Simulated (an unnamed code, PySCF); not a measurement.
# Timings for BSiH3OBrF: PBE, CCSD(T) and more

BSiH3OBrF (SMILES OB(F)[SiH2]Br) has 8 atoms, and is taken here as neutral and with spin multiplicity 1. A run at the CCSD(T)/def2-TZVPP level (225 basis functions) needed 80 s in the unnamed code, on 4 threads of an Intel Xeon Platinum 8488C (Sapphire Rapids).

Neighbour distances include: Si–Br 2.24 Å, B–Si 2.04 Å, B–F 1.33 Å, B–O 1.34 Å. Single points, computed with the unnamed code. Each run used 4 threads of an Intel Xeon Platinum 8488C (Sapphire Rapids).

| Method | Basis | Energy (hartree) | Correlation energy (hartree) | HOMO–LUMO gap (eV) | Dipole (D) | Wall time | Notes |
| --- | --- | --- | --- | --- | --- | --- | --- |
| PBE-D4 | def2-TZVPP (225 functions) | −3064.87659 | – | 5.23 | 0.82 | 1.4 s | also forces |
| r²SCAN-D4 | def2-TZVPP (225 functions) | −3065.49124 | – | 5.76 | 0.84 | 3.7 s | also forces |
| PBE0-D4 | def2-TZVPP (225 functions) | −3064.99991 | – | 7.44 | – | 2.0 s |  |
| ωB97M-V | def2-TZVPP (225 functions) | −3065.40252 | – | 11.57 | 0.91 | 6.5 s | also forces |
| ωB97X-V | def2-TZVPP (225 functions) | −3065.27808 | – | 11.97 | – | 4.6 s |  |
| B2PLYP | def2-TZVPP (225 functions) | −3064.99609 | – | – | – | 3.4 s | 17 frozen orbitals |
| MP2 | def2-QZVPP (420 functions) | −3063.76677 | −1.35363 | – | – | 14 s | 17 frozen orbitals |
| CCSD(T) | def2-TZVPP (225 functions) | −3063.38350 | −1.03771 | – | – | 80 s | 17 frozen orbitals |

On like hardware and at like settings, r²SCAN-D4/def2-TZVPP took about 2.6 times as long as PBE-D4/def2-TZVPP, and ωB97M-V/def2-TZVPP about 4.5 times. No ratio to PBE-D4/def2-TZVPP is drawn for the other higher levels, since the runs differ in settings.

Neighbour distances include: Si–Br 2.24 Å, B–Si 2.04 Å, B–F 1.33 Å, B–O 1.34 Å. Single points, run with PySCF 2.14.0. Each one ran with 1 thread of an Intel Xeon at 2.5 GHz (Skylake/Cascade Lake).

| Method | Basis | Energy (hartree) | HOMO–LUMO gap (eV) | Dipole (D) | Notes |
| --- | --- | --- | --- | --- | --- |
| BLYP | cc-pVTZ (209 functions) | −3065.64793 | 5.30 | 0.72 | also forces |
| HF | def2-SVP (107 functions) | −3061.67740 | 14.08 | 1.07 | also forces |
| PBE0 | def2-SVP (107 functions) | −3064.33724 | 7.53 | 0.78 | also forces |
| B2PLYP | cc-pVDZ (102 functions) | −3064.77781 | – | – | 17 frozen orbitals |

The CCSD(T)/def2-TZVPP run was launched with `dft run in.yaml --threads 4 --pin off --events-out ev --progress --plain --max-ram 10444MiB`.

Each time is the wall time of a single run on a host shared with other jobs, which makes it rough. The unnamed code was a development build of December 2026, and later builds may differ in speed. Unless noted, its times include a search for a lower state from other starts. The results hold for the settings shown, and need not be converged.
